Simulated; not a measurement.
# How long does r²SCAN take for BeTe?

The system is a crystal of composition BeTe. A relaxation of cell and atoms at the r²SCAN+rVV10 level (4 atoms, 6×6×6 k mesh) needed 70 s, on 2 threads of an Arm Neoverse V2. Every run below took under five minutes.

Starting cell: 4 atoms, space group Cmcm, edges of 7.144, 7.144 and 3.545 Å, angles of 90°, 90° and 151.3°, 21.72 Å³ per atom. Relaxation of cell and atoms, run with an electronic-structure code. Settings: plane waves to 500 eV with PAW; a 6×6×6 k mesh; no spin polarisation. r²SCAN+rVV10 took 70 s on 2 threads of an Arm Neoverse V2. Result: relaxed volume 22.25 Å³/atom, no gap.

Starting cell: 4 atoms, space group Cmcm, edges of 5.849, 5.849 and 4.262 Å, angles of 90°, 90° and 141.5°, 22.70 Å³ per atom. Relaxation of cell and atoms, run with an electronic-structure code. Further output: fields on a grid. Settings: plane waves to 420 eV with PAW; a 6×6×6 k mesh; no spin polarisation. PBEsol took 47 s on 2 threads of an Arm Neoverse V2. Result: relaxed volume 21.72 Å³/atom, no gap.

The r²SCAN+rVV10 run was launched with `dft run input.yaml --threads 2 --pin off --max-ram 2211MiB --backend cpu --events-out ev --progress --plain --runs-dir out`.

Times are wall-clock times, each measured once on a shared host, where other jobs can slow it. The times of the program are those of a development build of December 2026. The results hold for the settings shown, and need not be converged.
